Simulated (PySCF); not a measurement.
# C5H4NOS: results and run times by method

C5H4NOS (SMILES C=Nc1csc([O-])c1) has 12 atoms, and is taken here with a charge of −1 and with spin multiplicity 1. An NMR calculation at the PBE0/pcSseg-1 level (163 basis functions) finished in 9.8 s in PySCF, on 1 thread of an AMD EPYC 9B45 (Zen 5). Every run below took under a minute.

Neighbour distances include: C–S 1.72 to 1.90 Å, C–O 1.22 Å, C–N 1.27 to 1.38 Å, C–C 1.37 to 1.42 Å. NMR calculations, run with PySCF 2.14.0 (with in-house routines). Settings: pcSseg-1 (163 functions); density fitting. Hardware for each run: 1 thread of an AMD EPYC 9B45 (Zen 5).
- revPBE (continuum solvent, acetonitrile; also field gradients and a triplet excitation): 11 s; mean C shielding 54.3 ppm, mean H shielding 25.51 ppm, HOMO–LUMO gap 2.20 eV
- PBE0 (continuum solvent, methanol): 9.8 s; mean C shielding 53.4 ppm, mean H shielding 25.32 ppm, HOMO–LUMO gap 3.99 eV

No cost ratio is given, since the runs differ in settings.

Each time is the wall time of a single run on a shared host, where other jobs can slow it. Results belong to these settings; their convergence is not shown here.
